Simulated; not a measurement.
MoSe4: results and run times by method

MoSe4 has 5 atoms, and is taken here with a charge of +1 and with spin multiplicity 2. A run at the PBE0-D4/def2-TZVP level (232 basis functions) needed 29 s, on 4 threads of an Arm Neoverse V2. Every run below took under a minute.

Neighbour distances: Mo–Se 2.25 to 2.45 Å, Se–Se 2.36 Å. Single points, computed with an electronic-structure code. Settings: def2-TZVP (232 functions); unrestricted; no search from other starts; core potential. Each run used 4 threads of an Arm Neoverse V2.

Method     Energy (hartree)  Wall time  Notes
PBE-D4     −9672.91533       31 s       started from an earlier run
r²SCAN-D4  −9674.28914       27 s       started from an earlier run
PBE0-D4    −9673.14048       29 s

No ratio to PBE-D4 is drawn for r²SCAN-D4 or PBE0-D4, because of different settings or a start from an earlier run. ⟨S²⟩ of the unrestricted determinant reaches 1.74, against 0.75 for a pure spin state.

The PBE0-D4 run was launched with:
    dft run in.yaml --threads 4 --pin off --events-out ev --progress --plain --max-ram 4787MiB

Times are wall-clock times, each measured once on a host shared with other jobs, which makes it rough. The program was a development build of December 2026, and later builds may differ in speed. Results belong to these settings; their convergence is not shown here.
